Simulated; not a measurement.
# The cost of calculations on BGeH3

BGeH3 (SMILES [BH2][GeH]) has 5 atoms, and is taken here as neutral and with spin multiplicity 3, which need not be its ground state. A run at the CCSD(T)/def2-TZVPP level (121 basis functions) needed 32 s, on 1 thread of an Intel Xeon Platinum 8375C (Ice Lake).

Neighbour distances: B–Ge 2.01 Å, Ge–H 1.57 Å, B–H 1.20 to 1.21 Å. Single points, run with an electronic-structure code. Settings: unrestricted. Each run used 1 thread of an Intel Xeon Platinum 8375C (Ice Lake).
- PBE0 (def2-TZVPD, 118 functions; also forces): 4.2 s; energy −2103.26197 hartree, dipole 0.71 D
- CCSD(T) (def2-TZVPP, 121 functions; 10 frozen orbitals): 32 s; energy −2102.08792 hartree, correlation energy −0.35753 hartree

No ratio is drawn from the two times, since the runs differ in settings.

Another geometry was used too. Neighbour distances: B–Ge 1.98 Å, Ge–H 1.61 Å, B–H 1.17 Å. Single point, run with an electronic-structure code. Settings: def2-SVP (61 functions); unrestricted; no search from other starts. r²SCAN-D4 took 1.8 s on 1 thread of an Intel Xeon Platinum 8375C (Ice Lake). Result: energy −2103.24549 hartree.

The CCSD(T)/def2-TZVPP run was launched with `dft run input.yaml --threads 1 --pin off --max-ram 2610MiB --events-out events.jsonl --progress --plain --runs-dir runs`.

Each time is the wall time of a single run on a shared host, where other jobs can slow it. The times of the program are those of a development build of December 2026. Unless noted, its times include a search for a lower state from other starts. The results hold for the settings shown, and need not be converged.
